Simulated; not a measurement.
# Sn2H6Se: results and run times by method

Sn2H6Se has 9 atoms, and is taken here with a charge of −1 and with spin multiplicity 2. A run at the PBE0-D4/def2-TZVPD level (223 basis functions) finished in 13 s, on 4 threads of an Arm Neoverse V2, building on an earlier run. Every run below took under a minute.

Neighbour distances: Sn–Se 2.55 Å, Sn–H 1.71 to 1.72 Å. Single points, run with an electronic-structure code. Settings: def2-TZVPD (223 functions); unrestricted; no search from other starts; core potential; started from an earlier run. Each run used 4 threads of an Arm Neoverse V2.

| Method | Energy (hartree) | Wall time |
| --- | --- | --- |
| PBE-D4 | −2833.40185 | 7.0 s |
| r²SCAN-D4 | −2833.92050 | 16 s |
| PBE0-D4 | −2833.50083 | 13 s |

No ratio to PBE-D4 is drawn for r²SCAN-D4 or PBE0-D4, because of a start from an earlier run. The highest filled level lies above zero in at least one run, where the extra charge is then held only by the finite basis.

The PBE0-D4 run was launched with `dft run in.yaml --threads 4 --pin off --events-out ev --progress --plain --max-ram 3916MiB`.

Times are wall-clock times, each measured once on a shared host, where other jobs can slow it. The times of the program are those of a development build of December 2026. The results hold for the settings shown, and need not be converged.
